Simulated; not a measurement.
# Li3Ge4N at 2 levels of theory: results, times and hardware

The system is a crystal of composition Li3Ge4N. A run at the r²SCAN level (8 atoms, 10×10×6 k mesh) finished in 2.7 min, on 1 thread of an Intel Xeon at 2.7 GHz.

Starting cell: 8 atoms, space group Cm, edges of 7.050, 7.050 and 5.999 Å, angles of 104.3°, 104.3° and 25.4°, 15.46 Å³ per atom. Relaxation of cell and atoms, run with an electronic-structure code. Settings: plane waves to 420 eV with PAW; a 6×6×4 k mesh; no spin polarisation. PBE took 7.0 min on 1 thread of an Intel Xeon at 2.7 GHz. Result: relaxed volume 17.77 Å³/atom, no gap.

Another cell: 8 atoms, space group Cm, edges of 7.237, 7.237 and 7.006 Å, angles of 104.2°, 104.2° and 23.7°, 17.85 Å³ per atom. Single point with forces and stress, computed with an electronic-structure code. Settings: plane waves to 500 eV with PAW; a 10×10×6 k mesh; no spin polarisation. r²SCAN took 2.7 min on 1 thread of an Intel Xeon at 2.7 GHz. Result: no gap, pressure −1.7 GPa, largest force 0.416 eV/Å.

The r²SCAN run was launched with `dft run input.yaml --threads 1 --pin off --max-ram 2560MiB --backend cpu --events-out ev --progress --plain --runs-dir out`.

Each time is the wall time of a single run on a host shared with other jobs, which makes it rough. The program was a development build of December 2026, and later builds may differ in speed. The results hold for the settings shown, and need not be converged.
